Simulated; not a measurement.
How long does HSE06 take for Ge12O23?

The system is a supercell of composition Ge12O23. A run at the HSE06 level (35 atoms, 1×1×1 shifted k mesh) finished in 21 s, on one NVIDIA H100 GPU and 2 threads of an AMD EPYC 7R13 (Zen 3), building on an earlier run. Every run below took under a minute.

Cell: 35 atoms, edges of 7.694, 7.694 and 10.184 Å, angles of 70.7°, 70.7° and 69.9°, 14.80 Å³ per atom. Single points with forces, run with an electronic-structure code. Settings: a 1×1×1 shifted k mesh; no spin polarisation. Each one ran with one NVIDIA H100 GPU and 2 threads of an AMD EPYC 7R13 (Zen 3).

Method  Basis                         Gap (eV)  Largest force (eV/Å)  Wall time  Notes
PBE     PAW (an earlier set), 550 eV  3.63      0.021                 3.4 s
r²SCAN  PAW (an earlier set), 500 eV  4.17      0.501                 21 s
HSE06   PAW (an earlier set), 420 eV  5.18      0.656                 21 s       started from an earlier run; also populations and analysis of states

No ratio to PBE is drawn for r²SCAN or HSE06, since the runs differ in settings.

Each time is the wall time of a single run on a host shared with other jobs, which makes it rough. Other jobs may have used the GPU too. The program was a development build of December 2026, and later builds may differ in speed. Gaps lie between the cell's highest filled and lowest empty level on the k mesh. The 1×1×1 mesh is coarse, and a denser one would cost more. Results belong to these settings; their convergence is not shown here.
